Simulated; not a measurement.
# How long does HSE06 take for Si12N16F?

The system is a supercell of composition Si12N16F with a charge of −1 per cell. A run at the HSE06 level (29 atoms, 1×1×1 shifted k mesh) needed 4.2 s, on one NVIDIA H100 GPU and 2 threads of an AMD EPYC 7R13 (Zen 3). Every run below took under ten seconds.

Cell: 29 atoms, edges of 7.664, 7.664 and 5.853 Å, angles of 90°, 90° and 120°, 10.27 Å³ per atom. Single points with forces, computed with an electronic-structure code. Settings: a 1×1×1 shifted k mesh; no spin polarisation. Hardware for each run: one NVIDIA H100 GPU and 2 threads of an AMD EPYC 7R13 (Zen 3).
- LDA (plane waves to 420 eV with PAW): 1.4 s; gap 4.70 eV, largest force 0.133 eV/Å
- PBEsol (plane waves to 420 eV with PAW): 1.5 s; gap 4.67 eV, largest force 0.030 eV/Å
- r²SCAN (plane waves to 500 eV with PAW): 1.6 s; gap 5.46 eV, largest force 0.141 eV/Å
- HSE06 (plane waves to 420 eV with PAW): 4.2 s; gap 6.51 eV, largest force 0.133 eV/Å

No ratio to LDA is drawn for r²SCAN or HSE06, because of different settings or a GPU on a shared host. The gap is 1.81 eV wider with HSE06 than with LDA.

Times are wall-clock times, each measured once on a shared host, where other jobs can slow it. Other jobs may have used the GPU too. The times of the program are those of a development build of December 2026. Gaps lie between the cell's highest filled and lowest empty level on the k mesh. The 1×1×1 mesh is coarse, and a denser one would cost more. Results belong to these settings; their convergence is not shown here.
